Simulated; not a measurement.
# Cu2I: results and run times by method

Cu2I has 3 atoms, and is taken here with a charge of −1 and with spin multiplicity 1. A run at the PBE0-D4/def2-TZVPD level (155 basis functions) finished in 3.1 s, on 4 threads of an Arm Neoverse V2, building on an earlier run.

Neighbour distances: Cu–I 2.55 Å, Cu–Cu 2.31 Å. Single points, run with an electronic-structure code. Settings: def2-TZVPD (155 functions); no search from other starts; core potential; started from an earlier run. Each run used 4 threads of an Arm Neoverse V2.

| Method | Energy (hartree) | HOMO–LUMO gap (eV) | Wall time |
| --- | --- | --- | --- |
| PBE-D4 | −3578.37499 | 0.69 | 1.8 s |
| r²SCAN-D4 | −3578.94892 | 0.84 | 4.0 s |
| PBE0-D4 | −3578.38248 | 1.88 | 3.1 s |

No ratio to PBE-D4 is drawn for r²SCAN-D4 or PBE0-D4, because of a start from an earlier run. The highest filled level lies above zero in at least one run, where the extra charge is then held only by the finite basis.

The PBE0-D4 run was launched with `dft run in.yaml --threads 4 --pin off --events-out ev --progress --plain --max-ram 3916MiB`.

Times are wall-clock times, each measured once on a shared host, where other jobs can slow it. The program was a development build of December 2026, and later builds may differ in speed. The results hold for the settings shown, and need not be converged.
